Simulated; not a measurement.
# CH5FS at 11 levels of theory: results, times and hardware

CH5FS (SMILES CF.S) has 8 atoms, and is taken here as neutral and with spin multiplicity 1. A run at the CCSD(T)/def2-TZVPPD level (213 basis functions) needed 48 s, on 4 threads of an Arm Neoverse V1. Every run below took under a minute.

Neighbour distances: C–F 1.38 Å, S–H 1.34 Å, C–H 1.09 Å. No bond of normal length joins H2S and CH3F, which come within 2.29 Å. Single points, run with an electronic-structure code. Each run used 4 threads of an Arm Neoverse V1.

| Method | Basis | Energy (hartree) | Correlation energy (hartree) | HOMO–LUMO gap (eV) | Wall time | Notes |
| --- | --- | --- | --- | --- | --- | --- |
| PBE-D4 | def2-TZVPPD (213 functions) | −538.88441 | – | – | 1.4 s |  |
| revPBE-D4 | def2-TZVPPD (213 functions) | −539.10343 | – | – | 1.4 s |  |
| B97M-V | def2-TZVPPD (213 functions) | −539.07139 | – | – | 6.0 s |  |
| r²SCAN-D4 | def2-TZVPPD (213 functions) | −539.11264 | – | – | 2.9 s |  |
| HF | STO-3G (24 functions) | −531.48033 | – | – | 0.10 s |  |
| HSE06-D4 | def2-TZVPPD (213 functions) | −538.91035 | – | – | 2.1 s |  |
| PBE0-D4 | def2-TZVPPD (213 functions) | −538.92486 | – | 7.52 | 1.9 s |  |
| ωB97M-V | def2-TZVPPD (213 functions) | −539.12770 | – | – | 5.5 s |  |
| B2PLYP | def2-TZVPPD (213 functions) | −538.99078 | – | – | 3.8 s | 7 frozen orbitals |
| MP2 | def2-QZVPPD (373 functions) | −538.50874 | −0.67968 | – | 9.5 s | 7 frozen orbitals |
| CCSD(T) | def2-TZVPPD (213 functions) | −538.50518 | −0.69300 | – | 48 s | 7 frozen orbitals |

With matching settings and hardware, ωB97M-V/def2-TZVPPD took about 3.9 times as long as PBE-D4/def2-TZVPPD, B2PLYP/def2-TZVPPD about 2.7 times and CCSD(T)/def2-TZVPPD about 34 times. No ratio to PBE-D4/def2-TZVPPD is drawn for MP2/def2-QZVPPD, since the runs differ in settings.

The CCSD(T)/def2-TZVPPD run was launched with `dft run in.yaml --threads 4 --pin off --events-out ev --progress --plain --max-ram 9574MiB`.

Times are wall-clock times, each measured once on a shared host, where other jobs can slow it. The program was a development build of December 2026, and later builds may differ in speed. Unless noted, its times include a search for a lower state from other starts. Results belong to these settings; their convergence is not shown here.
